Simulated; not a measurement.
# How long does CCSD(T) take for CH2ClFGe?

CH2ClFGe (SMILES [CH2]=[Ge]([F])[Cl]) has 6 atoms, and is taken here as neutral and with spin multiplicity 1. A run at the CCSD(T)/def2-TZVP level (159 basis functions) finished in 88 s, on 2 threads of an Intel Xeon at 2.5 GHz (Skylake/Cascade Lake). Every run below took under five minutes.

Neighbour distances: Ge–Cl 2.15 Å, Ge–F 1.75 Å, Ge–C 1.79 Å, C–H 1.10 Å. Single points, run with an electronic-structure code. Each one ran with 2 threads of an Intel Xeon at 2.5 GHz (Skylake/Cascade Lake).
- PBE0 (def2-TZVPD, 195 functions; also forces): 14 s; energy −2675.88881 hartree, HOMO–LUMO gap 4.63 eV, dipole 1.45 D
- CCSD(T) (def2-TZVP, 159 functions; 16 frozen orbitals): 88 s; energy −2674.31781 hartree, correlation energy −0.90159 hartree

No ratio is drawn from the two times, since the runs differ in settings.

Another geometry was used too. Neighbour distances: Ge–Cl 2.10 Å, Ge–F 1.78 Å, Ge–C 1.87 Å, C–H 1.09 Å. Single point, run with an electronic-structure code. Settings: def2-SVP (88 functions); no search from other starts. r²SCAN-D4 took 2.5 s on 2 threads of an Intel Xeon at 2.5 GHz (Skylake/Cascade Lake). Result: energy −2675.74572 hartree.

The CCSD(T)/def2-TZVP run was launched with `dft run input.yaml --threads 2 --pin off --max-ram 4350MiB --events-out events.jsonl --progress --plain --runs-dir runs`.

Each time is the wall time of a single run on a host shared with other jobs, which makes it rough. The times of the program are those of a development build of December 2026. Unless noted, its times include a search for a lower state from other starts. Results belong to these settings; their convergence is not shown here.
